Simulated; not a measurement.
# Ba3InBP2: results and run times by method

The system is a crystal of composition Ba3InBP2. A run at the r²SCAN level (7 atoms, 6×6×6 k mesh) needed 44 s, on 1 thread of an Intel Xeon 6975P-C (Granite Rapids). Every run below took under a minute.

Cell: 7 atoms, space group R32, edges of 6.413 Å, angles of 81.9°, 36.65 Å³ per atom. Single points with forces and stress, run with an electronic-structure code. Settings: a 6×6×6 k mesh; no spin polarisation. Each one ran with 1 thread of an Intel Xeon 6975P-C (Granite Rapids).

| Method | Basis | Gap (eV) | Pressure (GPa) | Largest force (eV/Å) | Wall time |
| --- | --- | --- | --- | --- | --- |
| PBE | PAW, 420 eV | none | 0.0 | 0.008 | 28 s |
| r²SCAN | PAW, 500 eV | none | −0.2 | 0.258 | 44 s |

No cost ratio is given, since the runs differ in settings.

The r²SCAN run was launched with `dft run input.yaml --threads 1 --pin off --max-ram 2560MiB --backend cpu --events-out ev --progress --plain --runs-dir out`.

Each time is the wall time of a single run on a shared host, where other jobs can slow it. The times of the program are those of a development build of December 2026. The results hold for the settings shown, and need not be converged.
